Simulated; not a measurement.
# Timings for C4Ge: PBE, MP2 and more

C4Ge has 5 atoms, and is taken here with a charge of +1 and with spin multiplicity 2. A run at the MP2/def2-TZVP level (172 basis functions) needed 2.1 s, on 4 threads of an Intel Xeon 6975P-C (Granite Rapids), building on an earlier run. Every run below took under ten seconds.

Neighbour distances: Ge–C 1.86 Å, C–C 1.23 to 1.35 Å. Single points, computed with an electronic-structure code. Settings: unrestricted; no search from other starts. Each run used 4 threads of an Intel Xeon 6975P-C (Granite Rapids).

| Method | Basis | Energy (hartree) | Correlation energy (hartree) | Wall time | Notes |
| --- | --- | --- | --- | --- | --- |
| PBE-D4 | def2-TZVP (172 functions) | −2228.43583 | – | 1.5 s | started from an earlier run; also forces |
| r²SCAN-D4 | def2-TZVP (172 functions) | −2228.83192 | – | 2.5 s | started from an earlier run |
| HF | STO-3G (38 functions) | −2200.94803 | – | 0.20 s |  |
| PBE0-D4 | def2-TZVP (172 functions) | −2228.47653 | – | 1.8 s | started from an earlier run |
| r²SCAN0-D4 | def2-TZVP (172 functions) | −2228.78186 | – | 3.4 s | started from an earlier run |
| r²SCANh-D4 | def2-TZVP (172 functions) | −2228.81112 | – | 3.4 s | started from an earlier run |
| MP2 | def2-TZVP (172 functions) | −2227.07739 | −0.65877 | 2.1 s | 13 frozen orbitals; started from an earlier run |

No ratio to PBE-D4/def2-TZVP is drawn for the higher levels, since the runs differ in settings. ⟨S²⟩ of the unrestricted determinant reaches 2.12, against 0.75 for a pure spin state.

The MP2/def2-TZVP run was launched with `dft run in.yaml --threads 4 --pin off --events-out ev --progress --plain --max-ram 4787MiB`.

Times are wall-clock times, each measured once on a host shared with other jobs, which makes it rough. The program was a development build of December 2026, and later builds may differ in speed. Results belong to these settings; their convergence is not shown here.
